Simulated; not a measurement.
C4H14Si4 at 10 levels of theory: results, times and hardware

C4H14Si4 has 22 atoms, and is taken here as neutral and with spin multiplicity 1. A run at the CCSD(T)/def2-SVP level (198 basis functions) finished in 94 s, on 4 threads of an Arm Neoverse V2, building on an earlier run. Every run below took under five minutes.

Neighbour distances: Si–C 1.90 to 1.91 Å, Si–H 1.51 Å, C–H 1.11 Å. Single points, computed with an electronic-structure code. Settings: no search from other starts. Each one ran with 4 threads of an Arm Neoverse V2.

Method     Basis                      Energy (hartree)  Correlation energy (hartree)  HOMO–LUMO gap (eV)  Dipole (D)  Wall time  Notes
BLYP-D4    def2-TZVP (356 functions)  −1318.91629       –                             6.20                –           6.5 s      started from an earlier run
PBE-D4     def2-TZVP (356 functions)  −1318.18218       –                             6.16                0.86        7.0 s      started from an earlier run; also forces
r²SCAN-D4  def2-TZVP (356 functions)  −1318.79726       –                             6.77                –           13 s       started from an earlier run
HF         6-31G (116 functions)      −1315.11315       –                             14.51               –           1.1 s
B3LYP-D4   def2-TZVP (356 functions)  −1319.12232       –                             7.79                –           12 s       started from an earlier run
PBE0-D4    def2-TZVP (356 functions)  −1318.33271       –                             8.15                –           11 s       started from an earlier run
ωB97M-V    def2-TZVP (356 functions)  −1318.81540       –                             11.88               –           31 s       started from an earlier run
MP2        def2-TZVP (356 functions)  −1316.65809       −1.13765                      –                   –           12 s       24 frozen orbitals; started from an earlier run
RPA@PBE    def2-TZVP (356 functions)  −1317.41762       −1.99991                      –                   –           18 s       24 frozen orbitals; started from an earlier run
CCSD(T)    def2-SVP (198 functions)   −1316.03916       −1.09567                      –                   –           94 s       24 frozen orbitals; started from an earlier run

No ratio to PBE-D4/def2-TZVP is drawn for the higher levels, since the runs differ in settings.

The CCSD(T)/def2-SVP run was launched with:
    dft run in.yaml --threads 4 --pin off --events-out ev --progress --plain --max-ram 4787MiB

Times are wall-clock times, each measured once on a host shared with other jobs, which makes it rough. The times of the program are those of a development build of December 2026. The results hold for the settings shown, and need not be converged.
